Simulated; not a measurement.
# What LDA and r²SCAN cost for RhS

The system is a crystal of composition RhS. A run at the r²SCAN level (2 atoms, 10×10×10 k mesh) needed 4.1 s, on 2 threads of an Arm Neoverse V2. Every run below took under ten seconds.

Cell: 2 atoms, space group F-43m, edges of 3.728 Å, angles of 60°, 18.32 Å³ per atom. Single points with forces, stress and populations, run with an electronic-structure code. Settings: a 10×10×10 k mesh; no spin polarisation. Each run used 2 threads of an Arm Neoverse V2.
- LDA (plane waves to 420 eV with PAW): 1.7 s; no gap, pressure −8.4 GPa
- PBEsol (plane waves to 420 eV with PAW): 1.8 s; no gap, pressure −5.4 GPa
- r²SCAN (plane waves to 500 eV with PAW; also fields on a grid): 4.1 s; no gap, pressure −2.6 GPa

No ratio to LDA is drawn for r²SCAN, since the runs differ in settings.

The r²SCAN run was launched with `dft run input.yaml --threads 2 --pin off --max-ram 2662MiB --backend cpu --events-out ev --progress --plain --runs-dir out`.

Times are wall-clock times, each measured once on a shared host, where other jobs can slow it. The program was a development build of December 2026, and later builds may differ in speed. The results hold for the settings shown, and need not be converged.
